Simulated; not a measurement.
# Rb5H4 at 11 levels of theory: results, times and hardware

Rb5H4 has 9 atoms, and is taken here with a charge of +1 and with spin multiplicity 1. A run at the CCSD(T)/def2-SVP level (140 basis functions) finished in 35 s, on 4 threads of an AMD EPYC 7B13 (Zen 3), building on an earlier run. Every run below took under a minute.

Neighbour distances: Rb–Rb 4.07 to 5.26 Å, Rb–H 2.68 to 2.89 Å. Single points, computed with an electronic-structure code. Settings: no search from other starts. Each run used 4 threads of an AMD EPYC 7B13 (Zen 3).

| Method | Basis | Energy (hartree) | Correlation energy (hartree) | HOMO–LUMO gap (eV) | Wall time | Notes |
| --- | --- | --- | --- | --- | --- | --- |
| LDA | def2-TZVP (189 functions) | −122.21418 | – | 3.10 | 1.7 s | core potential; started from an earlier run |
| PBE-D4 | def2-TZVP (189 functions) | −122.73012 | – | 3.03 | 3.5 s | core potential; started from an earlier run; also forces |
| r²SCAN-D4 | def2-TZVP (189 functions) | −122.81622 | – | 3.75 | 4.8 s | core potential; started from an earlier run |
| HF | STO-3G (114 functions) | −14540.44626 | – | 9.93 | 1.3 s |  |
| B3LYP-D4 | def2-TZVP (189 functions) | −122.84192 | – | 4.15 | 4.2 s | core potential; started from an earlier run |
| HSE06-D4 | def2-TZVP (189 functions) | −122.72725 | – | 3.84 | 3.9 s | core potential; started from an earlier run |
| PBE0-D4 | def2-TZVP (189 functions) | −122.73688 | – | 4.52 | 3.4 s | core potential; started from an earlier run |
| PBE-QIDH | def2-TZVP (189 functions) | −122.38384 | – | – | 6.5 s | no frozen orbitals; core potential; started from an earlier run |
| MP2 | def2-TZVP (189 functions) | −121.62672 | −0.41159 | – | 2.5 s | no frozen orbitals; core potential; started from an earlier run |
| RPA@PBE | def2-TZVP (189 functions) | −121.92949 | −0.73772 | – | 7.0 s | no frozen orbitals; core potential; started from an earlier run |
| CCSD(T) | def2-SVP (140 functions) | −121.59979 | −0.39087 | – | 35 s | no frozen orbitals; core potential; started from an earlier run |

No ratio to PBE-D4/def2-TZVP is drawn for the higher levels, since the runs differ in settings.

The CCSD(T)/def2-SVP run was launched with `dft run in.yaml --threads 4 --pin off --events-out ev --progress --plain --max-ram 3916MiB`.

Times are wall-clock times, each measured once on a shared host, where other jobs can slow it. The program was a development build of December 2026, and later builds may differ in speed. Results belong to these settings; their convergence is not shown here.
